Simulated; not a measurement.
The cost of calculations on Si3ClF

Si3ClF (SMILES F[Si](Cl)=[Si]=[Si]) has 5 atoms, and is taken here as neutral and with spin multiplicity 3, which need not be its ground state. A run at the r²SCAN-D4/def2-SVP level (86 basis functions) needed 19 s, on 1 thread of an AMD EPYC (Zen 3). Every run below took under a minute.

Neighbour distances: Si–Cl 2.22 Å, Si–Si 2.21 to 2.31 Å, Si–F 1.67 Å. Single points, computed with an electronic-structure code. Settings: unrestricted. Each one ran with 1 thread of an AMD EPYC (Zen 3).

Method     Basis                    Energy (hartree)  Wall time  Notes
r²SCAN-D4  def2-SVP (86 functions)  −1427.81865       19 s       no search from other starts
HF         STO-3G (41 functions)    −1409.32162       10 s

No cost ratio is given, since the runs differ in settings.

The r²SCAN-D4/def2-SVP run was launched with:
    dft run input.yaml --threads 1 --pin off --max-ram 2610MiB --events-out events.jsonl --progress --plain --runs-dir runs

Each time is the wall time of a single run on a host shared with other jobs, which makes it rough. The times of the program are those of a development build of December 2026. Unless noted, its times include a search for a lower state from other starts. The results hold for the settings shown, and need not be converged.
